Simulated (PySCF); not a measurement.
# Timings for C9H18OSi2: PBE0 and B3LYP

C9H18OSi2 (SMILES C=C[Si](C=C)(C=C)O[Si](C)(C)C) has 30 atoms, and is taken here as neutral and with spin multiplicity 1. An NMR calculation at the B3LYP/pcSseg-1 level (308 basis functions) finished in 58 s in PySCF, on 2 threads of an Intel Xeon at 2.6 GHz.

Neighbour distances: Si–O 1.66 to 1.67 Å, Si–C 1.87 to 1.88 Å, C–C 1.34 Å, C–H 1.10 Å. NMR calculations, run with PySCF 2.14.0 (with in-house routines). Settings: pcSseg-1 (308 functions); density fitting. Each one ran with 2 threads of an Intel Xeon at 2.6 GHz.

| Method | Mean C shielding (ppm) | Mean H shielding (ppm) | HOMO–LUMO gap (eV) | Wall time | Notes |
| --- | --- | --- | --- | --- | --- |
| B3LYP | 82.6 | 28.27 | 6.45 | 58 s |  |
| PBE0 | 87.6 | 28.08 | 6.88 | 78 s | also field gradients and fields on a grid |

No cost ratio is given, since the runs differ in settings.

Each time is the wall time of a single run on a shared host, where other jobs can slow it. The results hold for the settings shown, and need not be converged.
